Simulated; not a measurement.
What HF and r²SCAN cost for CH3BMgSi

CH3BMgSi (SMILES [MgH][B]=C=[SiH2]) has 7 atoms, and is taken here as neutral and with spin multiplicity 1. A run at the r²SCAN-D4/def2-SVP level (79 basis functions) needed 3.9 s, on 1 thread of an Intel Xeon at 2.5 GHz (Skylake/Cascade Lake). Every run below took under ten seconds.

Neighbour distances include: Si–C 1.75 Å, Mg–B 2.08 Å, B–C 1.36 Å, Si–H 1.47 Å. Single points, run with an electronic-structure code. Each run used 1 thread of an Intel Xeon at 2.5 GHz (Skylake/Cascade Lake).

Method     Basis                    Energy (hartree)  Wall time  Notes
r²SCAN-D4  def2-SVP (79 functions)  −553.88235        3.9 s      no search from other starts
HF         STO-3G (31 functions)    −546.01588        0.55 s

No cost ratio is given, since the runs differ in settings.

The r²SCAN-D4/def2-SVP run was launched with:
    dft run input.yaml --threads 1 --pin off --max-ram 2610MiB --events-out events.jsonl --progress --plain --runs-dir runs

Each time is the wall time of a single run on a shared host, where other jobs can slow it. The program was a development build of December 2026, and later builds may differ in speed. Unless noted, its times include a search for a lower state from other starts. Results belong to these settings; their convergence is not shown here.
